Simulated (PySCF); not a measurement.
# Timings for C6H12BCl: ωB97X-D and PBE0

C6H12BCl (SMILES CB1CCC(Cl)CC1) has 20 atoms, and is taken here as neutral and with spin multiplicity 1. A run at the PBE0/def2-SVPD level (263 basis functions) needed 71 s in PySCF, on 1 thread of an Intel Xeon at 2.5 GHz. Every run below took under five minutes.

Neighbour distances: C–Cl 1.82 Å, C–C 1.52 to 1.53 Å, B–C 1.57 Å, C–H 1.10 to 1.11 Å. NMR calculation, run with PySCF 2.14.0 (with in-house routines). Settings: pcSseg-1 (203 functions); density fitting; continuum solvent, chloroform. ωB97X-D took 2.2 min on 1 thread of an Intel Xeon at 2.5 GHz. Result: mean C shielding 152.7 ppm, mean H shielding 29.76 ppm, HOMO–LUMO gap 11.34 eV.

The geometry is the same as above. Single point, run with PySCF 2.14.0 (with in-house routines). Settings: def2-SVPD (263 functions); density fitting; continuum solvent, chloroform. PBE0 took 71 s on 1 thread of an Intel Xeon at 2.5 GHz. Result: energy −720.16281 hartree, HOMO–LUMO gap 7.52 eV, dipole 2.79 D.

Times are wall-clock times, each measured once on a host shared with other jobs, which makes it rough. The results hold for the settings shown, and need not be converged.
